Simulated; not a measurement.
# What HF and r²SCAN cost for GaGeHOCl2

GaGeHOCl2 (SMILES [Cl][GaH][O][Ge][Cl]) has 6 atoms, and is taken here as neutral and with spin multiplicity 1. A run at the r²SCAN-D4/def2-SVP level (119 basis functions) took 1.4 s, on 2 threads of an Intel Xeon 6975P-C (Granite Rapids). Every run below took under ten seconds.

Neighbour distances include: Ge–Cl 2.15 Å, Ga–Cl 2.07 Å, Ge–O 1.77 Å, Ga–O 1.76 Å. Single points, run with an electronic-structure code. Each run used 2 threads of an Intel Xeon 6975P-C (Granite Rapids).

| Method | Basis | Energy (hartree) | HOMO–LUMO gap (eV) | Wall time | Notes |
| --- | --- | --- | --- | --- | --- |
| r²SCAN-D4 | def2-SVP (119 functions) | −4997.27701 | 3.98 | 1.4 s | no search from other starts |
| HF | STO-3G (60 functions) | −4936.39084 | – | 0.40 s |  |

No ratio is drawn from the two times, since the runs differ in settings.

The r²SCAN-D4/def2-SVP run was launched with `dft run input.yaml --threads 2 --pin off --max-ram 4350MiB --events-out events.jsonl --progress --plain --runs-dir runs`.

Times are wall-clock times, each measured once on a shared host, where other jobs can slow it. The program was a development build of December 2026, and later builds may differ in speed. Unless noted, its times include a search for a lower state from other starts. Results belong to these settings; their convergence is not shown here.
